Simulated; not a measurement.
Timings for Ti2N4H12O4: PBE, CCSD(T) and more

Ti2N4H12O4 has 22 atoms, and is taken here as neutral and with spin multiplicity 1. A run at the CCSD(T)/def2-TZVP level (392 basis functions) finished in 35 s, on one NVIDIA H100 GPU and 4 threads of an AMD EPYC 7R13 (Zen 3). Every run below took under a minute.

Neighbour distances include: Ti–Ti 2.78 Å, Ti–O 1.72 to 2.32 Å, Ti–N 1.88 to 2.28 Å, O–H 0.96 Å. Single points, computed with an electronic-structure code. Hardware for each run: one NVIDIA H100 GPU and 4 threads of an AMD EPYC 7R13 (Zen 3).

Method     Basis                      Energy (hartree)  Dipole (D)  Wall time  Notes
LDA        def2-TZVPP                 −2218.72424       5.58        2.9 s      also forces
PBE-D4     def2-TZVPP                 −2225.73613       5.51        2.9 s      also forces
B97M-V     def2-TZVPP                 −2226.16940       5.55        4.9 s      also forces
r²SCAN-D4  def2-TZVPP                 −2226.42425       5.60        3.5 s      also forces
B3LYP-D4   def2-TZVPP                 −2226.78673       5.66        3.4 s      also forces
PBE0-D4    def2-TZVPP                 −2225.73795       5.66        3.4 s      also forces
ωB97M-V    def2-TZVPP                 −2226.40396       5.68        5.5 s      also forces
PBE-QIDH   def2-TZVPP                 −2225.43368       –           4.7 s
MP2        def2-TZVPP                 −2224.40205       –           3.0 s
CCSD(T)    def2-TZVP (392 functions)  −2224.39584       –           35 s

No ratio to PBE-D4/def2-TZVPP is drawn for the higher levels, because of different settings or a GPU on a shared host.

Times are wall-clock times, each measured once on a shared host, where other jobs can slow it. Other jobs may have used the GPU too. The program was a development build of December 2026, and later builds may differ in speed. Unless noted, its times include a search for a lower state from other starts. The results hold for the settings shown, and need not be converged.
